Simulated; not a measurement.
# C6H7BO at 2 levels of theory: results, times and hardware

C6H7BO (SMILES C=CC1=C(O)C=CB1) has 15 atoms, and is taken here as neutral and with spin multiplicity 1. A run at the r²SCAN-D4/def2-SVP level (147 basis functions) needed 6.3 s, on 2 threads of an Intel Xeon at 2.5 GHz (Skylake/Cascade Lake). Every run below took under ten seconds.

Neighbour distances include: C–O 1.35 Å, C–C 1.33 to 1.48 Å, B–C 1.56 to 1.59 Å, O–H 0.96 Å. Single points, run with an electronic-structure code. Each one ran with 2 threads of an Intel Xeon at 2.5 GHz (Skylake/Cascade Lake).

| Method | Basis | Energy (hartree) | HOMO–LUMO gap (eV) | Wall time | Notes |
| --- | --- | --- | --- | --- | --- |
| r²SCAN-D4 | def2-SVP (147 functions) | −332.40761 | 1.29 | 6.3 s | no search from other starts |
| HF | STO-3G (47 functions) | −326.60815 | – | 0.70 s |  |

No ratio is drawn from the two times, since the runs differ in settings.

The r²SCAN-D4/def2-SVP run was launched with `dft run input.yaml --threads 2 --pin off --max-ram 5220MiB --events-out events.jsonl --progress --plain --runs-dir runs`.

Each time is the wall time of a single run on a shared host, where other jobs can slow it. The times of the program are those of a development build of December 2026. Unless noted, its times include a search for a lower state from other starts. The results hold for the settings shown, and need not be converged.
